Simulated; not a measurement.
What PBE and r²SCAN cost for CsZn11S12

The system is a supercell of composition CsZn11S12 with a charge of −1 per cell. A run at the r²SCAN level (24 atoms, 3×3×2 k mesh) needed 2.7 min, on 1 thread of an Arm Neoverse V1. Every run below took under ten minutes.

Starting cell: 24 atoms, edges of 6.621, 6.621 and 12.520 Å, angles of 90°, 90° and 120°, 19.81 Å³ per atom. Relaxation of the atoms, computed with an electronic-structure code. Further output: populations and field gradients. Settings: plane waves to 420 eV with PAW; a 3×3×2 k mesh; no spin polarisation. PBE took 6.6 min on 1 thread of an Arm Neoverse V1. Result: gap 1.01 eV.

Cell: 24 atoms, edges of 6.621, 6.621 and 12.520 Å, angles of 90°, 90° and 120°, 19.81 Å³ per atom. Its atoms' positions may differ from those above. Single point with forces, stress, populations, fields on a grid and field gradients, run with an electronic-structure code. Settings: plane waves to 500 eV with PAW; a 3×3×2 k mesh; no spin polarisation. r²SCAN took 2.7 min on 1 thread of an Arm Neoverse V1. Result: gap 1.47 eV, largest force 0.171 eV/Å.

The r²SCAN run was launched with:
    dft run input.yaml --threads 1 --pin off --max-ram 3072MiB --backend cpu --events-out ev --progress --plain --runs-dir out

Each time is the wall time of a single run on a host shared with other jobs, which makes it rough. The times of the program are those of a development build of December 2026. Gaps lie between the cell's highest filled and lowest empty level on the k mesh. The results hold for the settings shown, and need not be converged.
